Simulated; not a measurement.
# The cost of calculations on GaSiH3O

GaSiH3O has 6 atoms, and is taken here with a charge of +1 and with spin multiplicity 2. A run at the CCSD(T)/def2-TZVPP level (163 basis functions) finished in 83 s, on 2 threads of an Intel Xeon at 2.6 GHz.

Neighbour distances include: Ga–Si 2.27 Å, Ga–O 1.91 Å, Si–O 1.64 Å, Ga–H 1.55 Å. Single points, computed with an electronic-structure code. Settings: unrestricted. Each run used 2 threads of an Intel Xeon at 2.6 GHz.

| Method | Basis | Energy (hartree) | Correlation energy (hartree) | Wall time | Notes |
| --- | --- | --- | --- | --- | --- |
| PBE-D4 | def2-TZVPP (163 functions) | −2290.59220 | – | 3.2 s |  |
| r²SCAN-D4 | def2-TZVPP (163 functions) | −2291.03748 | – | 5.5 s |  |
| B3LYP-D4 | def2-TZVPP (163 functions) | −2291.18550 | – | 3.8 s |  |
| PBE0-D4 | def2-TZVPP (163 functions) | −2290.65271 | – | 4.0 s |  |
| ωB97M-V | def2-TZVPP (163 functions) | −2290.95360 | – | 12 s |  |
| B2PLYP | def2-TZVPP (163 functions) | −2290.57360 | – | 11 s | 15 frozen orbitals |
| MP2 | def2-QZVPP (306 functions) | −2289.42120 | −0.81327 | 37 s | 15 frozen orbitals |
| CCSD(T) | def2-TZVPP (163 functions) | −2289.14049 | −0.58595 | 83 s | 15 frozen orbitals |

No ratio to PBE-D4/def2-TZVPP is drawn for the higher levels, because of different settings or searches for a lower state.

The CCSD(T)/def2-TZVPP run was launched with `dft run in.yaml --threads 2 --pin off --events-out ev --progress --plain --max-ram 4352MiB`.

Each time is the wall time of a single run on a host shared with other jobs, which makes it rough. The times of the program are those of a development build of December 2026. Unless noted, its times include a search for a lower state from other starts. Results belong to these settings; their convergence is not shown here.
